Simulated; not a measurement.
The cost of calculations on C2H2GaSn

C2H2GaSn (SMILES [Ga][CH]1[CH]=[Sn+]1) has 6 atoms, and is taken here with a charge of +1 and with spin multiplicity 1. A run at the CCSD(T)/def2-SVP level (96 basis functions) needed 17 s, on 1 thread of an Arm Neoverse V1. Every run below took under a minute.

Neighbour distances: Sn–C 2.13 to 2.54 Å, Ga–C 2.18 Å, C–C 1.35 Å, C–H 1.10 to 1.14 Å. Single points, run with an electronic-structure code. Settings: core potential. Each one ran with 1 thread of an Arm Neoverse V1.

Method   Basis                       Energy (hartree)  Correlation energy (hartree)  HOMO–LUMO gap (eV)  Wall time  Notes
PBE0     def2-TZVPD (202 functions)  −2215.95986       –                             3.15                15 s       also forces
MP2      def2-TZVPP (188 functions)  −2214.05760       −0.80227                      –                   14 s       15 frozen orbitals
CCSD(T)  def2-SVP (96 functions)     −2213.48558       −0.57428                      –                   17 s       15 frozen orbitals

No ratio to PBE0/def2-TZVPD is drawn for MP2/def2-TZVPP or CCSD(T)/def2-SVP, since the runs differ in settings.

Another geometry was used too. Neighbour distances: Sn–C 2.17 to 2.65 Å, Ga–C 2.34 Å, C–C 1.36 Å, C–H 1.09 to 1.13 Å. Single point, computed with an electronic-structure code. Settings: def2-SVP (96 functions); no search from other starts; core potential. r²SCAN-D4 took 3.3 s on 1 thread of an Arm Neoverse V1. Result: energy −2215.97839 hartree.

The CCSD(T)/def2-SVP run was launched with:
    dft run input.yaml --threads 1 --pin off --max-ram 2610MiB --events-out events.jsonl --progress --plain --runs-dir runs

Times are wall-clock times, each measured once on a shared host, where other jobs can slow it. The program was a development build of December 2026, and later builds may differ in speed. Unless noted, its times include a search for a lower state from other starts. The results hold for the settings shown, and need not be converged.
